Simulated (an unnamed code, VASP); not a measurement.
# How long does G₀W₀+BSE@PBE take for MgI2?

The system is a sheet of composition MgI2. A run at the G₀W₀+BSE@PBE level (3 atoms, 11×11×1 k mesh) finished in 45 min in VASP, with 4 MPI ranks on an AMD EPYC 7R43 (Zen 3).

Cell: 3 atoms, edges of 4.131, 4.131 and 19.364 Å, angles of 90°, 90° and 120°. Single points with forces and stress, computed with VASP 6.6.1. Settings: no spin polarisation.

| Method | Basis | k mesh | Gap (eV) | Largest force (eV/Å) | Wall time | Hardware | Notes |
| --- | --- | --- | --- | --- | --- | --- | --- |
| PBE | PAW (I, Mg), 520 eV | 12×12×1 | 3.62 | 0.075 | 2.2 min | 1 MPI rank, Intel Xeon Platinum 8259CL (Cascade Lake) |  |
| r²SCAN | PAW (I, Mg), 580 eV | 12×12×1 | 4.24 | 0.010 | 6.0 min | 1 MPI rank, AMD EPYC (Zen 5) | also fields on a grid |
| HSE06 | PAW (I, Mg), 520 eV | 6×6×1 | 4.57 | 0.066 | 9.3 min | 1 MPI rank, Intel Xeon |  |
| PBE0 | PAW (I, Mg), 520 eV | 6×6×1 | 5.29 | 0.061 | 11 min | 1 MPI rank, Intel Xeon |  |

No ratio to PBE is drawn for r²SCAN, HSE06 or PBE0, since the runs differ in hardware and settings. The times of r²SCAN, HSE06 and PBE0 include a first step with PBE, which took 87 s, 35 s and 47 s.

Another structure of this composition: 3 atoms, edges of 4.140, 7.171 and 23.440 Å, angles of 90°, 90° and 30°. Single point, computed with VASP 6.6.1. Settings: plane waves to 200 eV with PAW (I_GW, Mg_GW); an 11×11×1 k mesh; no spin polarisation. G₀W₀+BSE@PBE (128 bands; screening to 80 eV; BSE over 2 filled and 2 empty bands; PRECFOCK = Fast in GW) took 45 min with 4 MPI ranks on an AMD EPYC 7R43 (Zen 3). Result: gap 5.69 eV, lowest direct exciton 5.00 eV.

The 5.69 eV of G₀W₀+BSE@PBE is a quasiparticle gap; its starting point has 3.59 eV. The exciton of G₀W₀+BSE@PBE is to be compared with that run's direct quasiparticle gap of 6.03 eV. Of the 45 min for G₀W₀+BSE@PBE, the GW step itself took 37 min and the BSE step took 44 s.

Another structure of this composition, at the start: 3 atoms, edges of 4.200, 4.200 and 17.400 Å, angles of 90°, 90° and 120°. Relaxations of the atoms and part of the cell, run with the unnamed code. Further output: fields on a grid. Settings: a 12×12×1 k mesh; no spin polarisation.

| Method | Basis | Gap (eV) | Hardware |
| --- | --- | --- | --- |
| PBE | PAW (an earlier set), 420 eV | 3.66 | 4 threads, Intel Xeon Platinum 8259CL (Cascade Lake) |
| r²SCAN | PAW (an earlier set), 500 eV | 4.30 | 4 threads, Intel Xeon Platinum 8375C (Ice Lake) |

Each step of the G₀W₀+BSE@PBE run was launched with `mpirun -np 4 vasp_std > vasp.out`.

Each time is the wall time of a single run on a host shared with other jobs, which makes it rough. Gaps are read on the k mesh, which can miss the band edges. The results hold for the settings shown, and need not be converged.
